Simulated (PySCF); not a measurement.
# C10H15OPS: results and run times by method

C10H15OPS (SMILES CC(O)CP(C)(=S)c1ccccc1) has 28 atoms, and is taken here as neutral and with spin multiplicity 1. An NMR calculation at the PBE0/pcSseg-2 level (692 basis functions) took 88 s in PySCF, on 2 threads of an Intel Xeon Platinum 8488C (Sapphire Rapids).

Neighbour distances include: P–S 1.96 Å, C–P 1.82 to 1.84 Å, C–O 1.41 Å, C–C 1.39 to 1.53 Å. NMR calculations, run with PySCF 2.14.0 (with in-house routines). Settings: pcSseg-2 (692 functions); density fitting. Each run used 2 threads of an Intel Xeon Platinum 8488C (Sapphire Rapids).
- KT3: 54 s; mean C shielding 86.4 ppm, mean H shielding 27.64 ppm, HOMO–LUMO gap 3.41 eV
- PBE0: 88 s; mean C shielding 82.0 ppm, mean H shielding 27.44 ppm, HOMO–LUMO gap 5.27 eV

No cost ratio is given, since the runs differ in settings.

Each time is the wall time of a single run on a host shared with other jobs, which makes it rough. The results hold for the settings shown, and need not be converged.
